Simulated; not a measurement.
CH4F2OZr: results and run times by method

CH4F2OZr (SMILES [CH3][Zr]([OH])([F])[F]) has 9 atoms, and is taken here as neutral and with spin multiplicity 1. A run at the CCSD(T)/def2-TZVPP level (236 basis functions) took 3.7 s, on one NVIDIA H100 GPU and 2 threads of an AMD EPYC 7R13 (Zen 3).

Neighbour distances include: Zr–F 1.91 Å, Zr–O 1.91 Å, Zr–C 2.21 Å, O–H 0.95 Å. Single points, computed with an electronic-structure code. Settings: core potential.

Method        Basis                       Energy (hartree)  Correlation energy (hartree)  HOMO–LUMO gap (eV)  Dipole (D)  Wall time  Hardware                                            Notes
LDA           def2-TZVPP (236 functions)  −360.57037        –                             4.83                –           2.2 s      2 threads, AMD EPYC 7R13 (Zen 3)
BLYP-D4       def2-TZVPP (236 functions)  −362.81258        –                             4.89                –           3.2 s      2 threads, AMD EPYC 7R13 (Zen 3)
B97M-V        def2-TZVPP (236 functions)  −362.78654        –                             5.54                –           14 s       2 threads, AMD EPYC 7R13 (Zen 3)
r²SCAN-D4     def2-TZVPP (236 functions)  −362.75561        –                             5.44                2.32        6.5 s      2 threads, AMD EPYC 7R13 (Zen 3)                    also forces
CAM-B3LYP-D4  def2-TZVPP (236 functions)  −362.74848        –                             9.52                –           6.5 s      2 threads, AMD EPYC 7R13 (Zen 3)
HSE06-D4      def2-TZVPP (236 functions)  −362.52229        –                             6.44                –           5.5 s      2 threads, AMD EPYC 7R13 (Zen 3)
PBE0-D4       def2-TZVPP (236 functions)  −362.53778        –                             7.23                –           5.5 s      2 threads, AMD EPYC 7R13 (Zen 3)
PBE-QIDH      def2-TZVPP (236 functions)  −362.43697        –                             –                   –           8.0 s      2 threads, AMD EPYC 7R13 (Zen 3)                    4 frozen orbitals
MP2           def2-QZVPP (429 functions)  −362.28497        −1.40744                      –                   –           3.1 s      1 × NVIDIA H100 + 2 threads, AMD EPYC 7R13 (Zen 3)  4 frozen orbitals
RPA@PBE       def2-TZVPP (236 functions)  −362.71386        −1.93922                      –                   –           10 s       2 threads, AMD EPYC 7R13 (Zen 3)                    4 frozen orbitals
CCSD(T)       def2-TZVPP (236 functions)  −362.18972        −1.33159                      –                   –           3.7 s      1 × NVIDIA H100 + 2 threads, AMD EPYC 7R13 (Zen 3)  4 frozen orbitals

No ratio to LDA/def2-TZVPP is drawn for the higher levels, because of different hardware or settings or possibly different loads on the hosts.

The CCSD(T)/def2-TZVPP run was launched with:
    dft run in.yaml --threads 2 --pin off --events-out ev --progress --plain --max-ram 22528MiB --backend cuda --devices 0, --max-vram 18GiB

Times are wall-clock times, each measured once on a shared host, where other jobs can slow it. Other jobs may have used the GPU too. The program was a development build of December 2026, and later builds may differ in speed. Unless noted, its times include a search for a lower state from other starts. The results hold for the settings shown, and need not be converged.
